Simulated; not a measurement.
VCl at 8 levels of theory: results, times and hardware

VCl has 2 atoms, and is taken here with a charge of +1 and with spin multiplicity 4, which need not be its ground state. A run at the RPA@PBE/def2-SVP level (49 basis functions) took 17 s, on 1 thread of an AMD EPYC 7R13 (Zen 3). Every run below took under a minute.

Neighbour distances: V–Cl 2.12 Å. Single points, computed with an electronic-structure code. Settings: def2-SVP (49 functions); unrestricted. Each one ran with 1 thread of an AMD EPYC 7R13 (Zen 3).

Method   Energy (hartree)  Correlation energy (hartree)  Wall time  Notes
PBE      −1403.23314       –                             17 s
r²SCAN   −1403.60271       –                             39 s
HF       −1401.93787       –                             8.0 s
B3LYP    −1403.68301       –                             12 s
PBE0     −1403.29647       –                             9.5 s
ωB97M-V  −1403.57130       –                             39 s
B2PLYP   −1403.24196       –                             14 s       14 frozen orbitals
RPA@PBE  −1402.23453       −0.36551                      17 s       14 frozen orbitals

No ratio to PBE is drawn for the higher levels, because of searches for a lower state.

The RPA@PBE run was launched with:
    dft run in.yaml --threads 1 --pin off --events-out ev --progress --plain --max-ram 4096MiB --backend cpu

Each time is the wall time of a single run on a shared host, where other jobs can slow it. The program was a development build of December 2026, and later builds may differ in speed. Unless noted, its times include a search for a lower state from other starts. The results hold for the settings shown, and need not be converged.
